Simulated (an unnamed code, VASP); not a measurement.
# The cost of calculations on PdTl

The system is a crystal of composition PdTl. A run at the r²SCAN level (2 atoms, 12×12×8 k mesh) took 31 min in VASP, with 1 MPI rank on an AMD EPYC (Zen 3).

Starting cell: 2 atoms, space group P-6m2, edges of 3.262, 3.262 and 4.415 Å, angles of 90°, 90° and 120°, 20.34 Å³ per atom. Relaxation of cell and atoms, computed with the unnamed code. Further output: fields on a grid. Settings: plane waves to 420 eV with PAW; an 18×18×12 k mesh; no spin polarisation; PBE. Result: relaxed volume 20.52 Å³/atom, no gap.

Another cell: 2 atoms, edges of 3.558, 3.558 and 4.908 Å, angles of 90°, 90° and 120°, 26.91 Å³ per atom. Single point with forces and stress, run with VASP 6.6.1. Settings: plane waves to 550 eV with PAW (Pd, Tl_d); a 12×12×8 k mesh; no spin polarisation. r²SCAN took 31 min with 1 MPI rank on an AMD EPYC (Zen 3). Result: no gap, pressure −11.9 GPa, largest force 0.043 eV/Å.

The time of r²SCAN includes a first step with PBE, which took 8.3 min.

Each step of the r²SCAN run was launched with `mpirun -np 1 vasp_std > vasp.out`.

Times are wall-clock times, each measured once on a shared host, where other jobs can slow it. The unnamed code was a development build of December 2026. Results belong to these settings; their convergence is not shown here.
